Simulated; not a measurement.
# The cost of calculations on CH3OSe

CH3OSe (SMILES OC[Se-]) has 6 atoms, and is taken here with a charge of −1 and with spin multiplicity 1. A run at the CCSD(T)/def2-TZVPPD level (185 basis functions) needed 98 s, on 2 threads of an Arm Neoverse V1. Every run below took under five minutes.

Neighbour distances: C–Se 1.95 Å, C–O 1.43 Å, O–H 0.97 Å, C–H 1.10 Å. Single points, run with an electronic-structure code. Settings: def2-TZVPPD (185 functions). Each run used 2 threads of an Arm Neoverse V1.

| Method | Energy (hartree) | Correlation energy (hartree) | HOMO–LUMO gap (eV) | Wall time | Notes |
| --- | --- | --- | --- | --- | --- |
| PBE-D4 | −2516.29133 | – | – | 2.5 s |  |
| r²SCAN-D4 | −2516.70528 | – | – | 5.5 s |  |
| B3LYP-D4 | −2516.82639 | – | – | 3.9 s |  |
| PBE0-D4 | −2516.36906 | – | 4.06 | 3.5 s |  |
| ωB97M-V | −2516.60009 | – | – | 13 s |  |
| CCSD(T) | −2515.13320 | −0.74726 | – | 98 s | 11 frozen orbitals |

At the same numerical settings on the same kind of machine, r²SCAN-D4 took about 2.2 times as long as PBE-D4, ωB97M-V about 5.2 times and CCSD(T) about 39 times.

The CCSD(T) run was launched with `dft run in.yaml --threads 2 --pin off --events-out ev --progress --plain --max-ram 4352MiB`.

Each time is the wall time of a single run on a shared host, where other jobs can slow it. The program was a development build of December 2026, and later builds may differ in speed. Unless noted, its times include a search for a lower state from other starts. Results belong to these settings; their convergence is not shown here.
